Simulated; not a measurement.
# The cost of calculations on Mg8O8

Mg8O8 has 16 atoms, and is taken here with a charge of −1 and with spin multiplicity 2. A run at the PBE0-D4/def2-SVP level (256 basis functions) needed 54 s, on 4 threads of an Arm Neoverse V2. Every run below took under a minute.

Neighbour distances: Mg–Mg 2.67 to 2.85 Å, Mg–O 1.85 to 2.11 Å. Single points, run with an electronic-structure code. Settings: def2-SVP (256 functions); unrestricted; no search from other starts. Each one ran with 4 threads of an Arm Neoverse V2.

| Method | Energy (hartree) | Wall time | Notes |
| --- | --- | --- | --- |
| PBE-D4 | −2200.71516 | 20 s | started from an earlier run |
| PBE0-D4 | −2200.81470 | 54 s |  |

No cost ratio is given, since the runs differ in settings.

The PBE0-D4 run was launched with `dft run in.yaml --threads 4 --pin off --events-out ev --progress --plain --max-ram 6963MiB`.

Each time is the wall time of a single run on a shared host, where other jobs can slow it. The program was a development build of December 2026, and later builds may differ in speed. The results hold for the settings shown, and need not be converged.
